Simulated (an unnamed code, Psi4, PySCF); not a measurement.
SbH2I: results and run times by method

SbH2I (SMILES [SbH2][I]) has 4 atoms, and is taken here as neutral and with spin multiplicity 1.

Neighbour distances: Sb–I 2.72 Å, Sb–H 1.71 Å. Single points, run with the unnamed code. Settings: def2-TZVPP (128 functions); core potential. Hardware for each run: 2 threads of an Arm Neoverse V1.

Method        Energy (hartree)  Correlation energy (hartree)  HOMO–LUMO gap (eV)  Dipole (D)  Wall time  Notes
LDA           −538.38490        –                             3.20                –           0.85 s
revPBE-D4     −539.28439        –                             3.34                –           1.4 s
B97M-V        −539.17062        –                             3.81                –           7.0 s
r²SCAN-D4     −539.39684        –                             3.72                1.97        3.2 s      also forces
CAM-B3LYP-D4  −539.18045        –                             7.21                –           2.0 s
HSE06-D4      −539.20463        –                             4.33                –           1.9 s
PBE0-D4       −539.20826        –                             5.08                –           1.7 s
B2PLYP        −538.80728        –                             –                   –           3.6 s      8 frozen orbitals
MP2           −537.37494        −0.26292                      –                   –           4.6 s      18 frozen orbitals
RPA@PBE       −538.20829        −1.12584                      –                   –           3.5 s      8 frozen orbitals
CCSD(T)       −537.95531        −0.84328                      –                   –           12 s       8 frozen orbitals

With matching settings and hardware, B2PLYP took about 2.5 times as long as revPBE-D4, RPA@PBE about 2.5 times and CCSD(T) about 8.6 times. No ratio to revPBE-D4 is drawn for r²SCAN-D4 or MP2, since the runs differ in settings.

Another geometry was used too. Neighbour distances: Sb–I 2.69 Å, Sb–H 1.70 Å. Single points, run with PySCF 2.14.0. Settings: STO-3G (56 functions). Each one ran with 1 thread of an Arm Neoverse V1.

Method   Energy (hartree)  Correlation energy (hartree)  HOMO–LUMO gap (eV)  Dipole (D)  Notes
PBE      −13106.24070      –                             4.11                1.98
r²SCAN   −13107.87096      –                             4.56                2.04
B3LYP    −13107.49986      –                             5.71                2.02
B2PLYP   −13106.50581      –                             –                   –           36 frozen orbitals
MP2      −13103.28767      −0.03594                      –                   –           36 frozen orbitals
CISD     −13103.30385      −0.05211                      –                   –           36 frozen orbitals
CCSD(T)  −13103.30583      −0.05410                      –                   –           36 frozen orbitals
CCSDT    −13103.30592      −0.05419                      –                   –           36 frozen orbitals

The geometry is the same as just above. Single points, computed with Psi4 1.11. Settings: core potential.

Method  Basis                     Energy (hartree)  Correlation energy (hartree)  HOMO–LUMO gap (eV)  Dipole (D)  Notes
r²SCAN  def2-SVP (62 functions)   −539.37370        –                             3.74                2.18        also forces
HF      def2-SVP (62 functions)   −537.08871        –                             10.49               2.55
B3LYP   def2-SVPD (83 functions)  −539.34708        –                             4.65                2.10        also forces
MP2     def2-SVP (62 functions)   −537.32833        −0.23962                      –                   –           8 frozen orbitals
CCSD    def2-SVP (62 functions)   −537.35537        −0.26666                      –                   –           8 frozen orbitals

No ratio to r²SCAN/def2-SVP is drawn for B3LYP/def2-SVPD, MP2/def2-SVP or CCSD/def2-SVP, since the runs differ in hardware and settings. MP2/def2-SVP gives 90 % of the correlation energy of CCSD/def2-SVP.

The CCSDT/STO-3G run was launched with:
    OMP_NUM_THREADS=1 python input.py

Each time is the wall time of a single run on a host shared with other jobs, which makes it rough. The unnamed code was a development build of December 2026, and later builds may differ in speed. Unless noted, its times include a search for a lower state from other starts. Results belong to these settings; their convergence is not shown here.
